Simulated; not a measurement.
# How long does CCSD(T) take for C4H5BO2?

C4H5BO2 (SMILES Bc1ccoc1O) has 12 atoms, and is taken here as neutral and with spin multiplicity 1. A run at the CCSD(T)/def2-SVP level (123 basis functions) needed 55 s, on 2 threads of an Intel Xeon at 2.5 GHz (Skylake/Cascade Lake).

Neighbour distances include: C–O 1.32 to 1.38 Å, C–C 1.35 to 1.45 Å, B–C 1.51 Å, O–H 0.97 Å. Single points, run with an electronic-structure code. Hardware for each run: 2 threads of an Intel Xeon at 2.5 GHz (Skylake/Cascade Lake).

| Method | Basis | Energy (hartree) | Correlation energy (hartree) | Wall time | Notes |
| --- | --- | --- | --- | --- | --- |
| MP2 | def2-TZVPP (287 functions) | −330.07407 | −1.18718 | 37 s | 7 frozen orbitals |
| CCSD(T) | def2-SVP (123 functions) | −329.54227 | −1.03491 | 55 s | 7 frozen orbitals |

No ratio is drawn from the two times, since the runs differ in settings.

Another geometry was used too. Neighbour distances include: C–O 1.33 to 1.37 Å, C–C 1.35 to 1.44 Å, B–C 1.52 Å, O–H 0.97 Å. Single point, run with an electronic-structure code. Settings: def2-SVP (123 functions); no search from other starts. r²SCAN-D4 took 7.0 s on 2 threads of an Intel Xeon at 2.5 GHz (Skylake/Cascade Lake). Result: energy −330.26558 hartree, HOMO–LUMO gap 3.70 eV.

The CCSD(T)/def2-SVP run was launched with `dft run input.yaml --threads 2 --pin off --max-ram 5220MiB --events-out events.jsonl --progress --plain --runs-dir runs`.

Each time is the wall time of a single run on a shared host, where other jobs can slow it. The times of the program are those of a development build of December 2026. Unless noted, its times include a search for a lower state from other starts. The results hold for the settings shown, and need not be converged.
